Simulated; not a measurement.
# The cost of calculations on CH5Be

CH5Be (SMILES [BeH2-][CH3]) has 7 atoms, and is taken here with a charge of −1 and with spin multiplicity 1. A run at the CCSD(T)/def2-TZVPPD level (144 basis functions) finished in 8.4 s, on 2 threads of an Arm Neoverse V2.

Neighbour distances: Be–C 1.78 Å, C–H 1.10 Å, Be–H 1.43 Å. Single points, computed with an electronic-structure code. Hardware for each run: 2 threads of an Arm Neoverse V2.
- PBE0 (def2-TZVPD, 104 functions; also forces): 0.93 s; energy −55.78573 hartree, HOMO–LUMO gap 5.30 eV
- CCSD(T) (def2-TZVPPD, 144 functions; 1 frozen orbital): 8.4 s; energy −55.75033 hartree, correlation energy −0.34593 hartree

No cost ratio is given, since the runs differ in settings.

The CCSD(T)/def2-TZVPPD run was launched with `dft run input.yaml --threads 2 --pin off --max-ram 4350MiB --events-out events.jsonl --progress --plain --runs-dir runs`.

Times are wall-clock times, each measured once on a host shared with other jobs, which makes it rough. The times of the program are those of a development build of December 2026. Unless noted, its times include a search for a lower state from other starts. Results belong to these settings; their convergence is not shown here.
